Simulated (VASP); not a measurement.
# AcAs at 3 levels of theory: results, times and hardware

The system is a crystal of composition AcAs. A run at the HSE06 level (2 atoms, 6×6×6 k mesh) took 24 min in VASP, with 1 MPI rank on an Intel Xeon.

Cell: 2 atoms, space group Fm-3m, edges of 4.552 Å, angles of 60°, 33.34 Å³ per atom. Single points, computed with VASP 6.6.1. Settings: no spin polarisation.
- PBE (plane waves to 500 eV with PAW (Ac, As); 10×10×10 mesh): 38 s with 1 MPI rank on an AMD EPYC (Zen 5); no gap, pressure 0.0 GPa
- r²SCAN (plane waves to 520 eV with PAW (Ac, As); 10×10×10 mesh): 1.7 min with 1 MPI rank on an Intel Xeon 6975P-C (Granite Rapids); gap 0.34 eV, pressure 0.1 GPa
- HSE06 (plane waves to 400 eV with PAW (Ac, As); 6×6×6 mesh): 24 min with 1 MPI rank on an Intel Xeon; gap 0.45 eV, pressure −0.5 GPa

No ratio to PBE is drawn for r²SCAN or HSE06, since the runs differ in hardware and settings. The times of r²SCAN and HSE06 include a first step with PBE, which took 23 s and 10 s.

Each step of the HSE06 run was launched with `mpirun -np 1 vasp_std > vasp.out`.

Times are wall-clock times, each measured once on a host shared with other jobs, which makes it rough. Gaps are read on the k mesh, which can miss the band edges. The results hold for the settings shown, and need not be converged.
